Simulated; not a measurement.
# CH3IZn: results and run times by method

CH3IZn has 6 atoms, and is taken here as neutral and with spin multiplicity 3, which need not be its ground state. A run at the PBE0-D4/def2-TZVP level (147 basis functions) finished in 41 s, on 4 threads of an Intel Xeon Platinum 8581C (Emerald Rapids). Every run below took under a minute.

Neighbour distances: Zn–I 2.44 Å, Zn–C 1.93 Å, C–H 1.09 Å. Single points, run with an electronic-structure code. Settings: def2-TZVP (147 functions); unrestricted; no search from other starts; core potential. Each run used 4 threads of an Intel Xeon Platinum 8581C (Emerald Rapids).
- PBE-D4 (started from an earlier run): 11 s; energy −2116.56813 hartree
- r²SCAN-D4 (started from an earlier run): 20 s; energy −2116.97303 hartree
- PBE0-D4: 41 s; energy −2116.60820 hartree

No ratio to PBE-D4 is drawn for r²SCAN-D4 or PBE0-D4, because of different settings or a start from an earlier run.

The PBE0-D4 run was launched with `dft run in.yaml --threads 4 --pin off --events-out ev --progress --plain --max-ram 3916MiB`.

Each time is the wall time of a single run on a shared host, where other jobs can slow it. The times of the program are those of a development build of December 2026. Results belong to these settings; their convergence is not shown here.
